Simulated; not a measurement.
# Timings for C2H4FSi: PBE, CCSD(T) and more

C2H4FSi has 8 atoms, and is taken here with a charge of +1 and with spin multiplicity 1. A run at the CCSD(T)/def2-TZVPP level (191 basis functions) took 30 s, on 2 threads of an Intel Xeon Platinum 8488C (Sapphire Rapids). Every run below took under a minute.

Neighbour distances include: Si–C 2.01 Å, C–F 1.22 Å, C–C 1.23 Å, Si–H 1.47 to 1.48 Å. Single points, run with an electronic-structure code. Settings: def2-TZVPP (191 functions). Each one ran with 2 threads of an Intel Xeon Platinum 8488C (Sapphire Rapids).
- PBE-D4: 1.4 s; energy −467.28823 hartree
- r²SCAN-D4: 2.3 s; energy −467.51546 hartree
- B3LYP-D4: 1.9 s; energy −467.66219 hartree
- PBE0-D4: 1.9 s; energy −467.31691 hartree, HOMO–LUMO gap 6.51 eV
- ωB97M-V: 5.5 s; energy −467.54665 hartree
- CCSD(T) (8 frozen orbitals): 30 s; energy −466.85847 hartree, correlation energy −0.71952 hartree

With matching settings and hardware, r²SCAN-D4 took about 1.7 times as long as PBE-D4, ωB97M-V about 4.1 times and CCSD(T) about 22 times.

The CCSD(T) run was launched with `dft run in.yaml --threads 2 --pin off --events-out ev --progress --plain --max-ram 4352MiB`.

Each time is the wall time of a single run on a host shared with other jobs, which makes it rough. The times of the program are those of a development build of December 2026. Unless noted, its times include a search for a lower state from other starts. The results hold for the settings shown, and need not be converged.
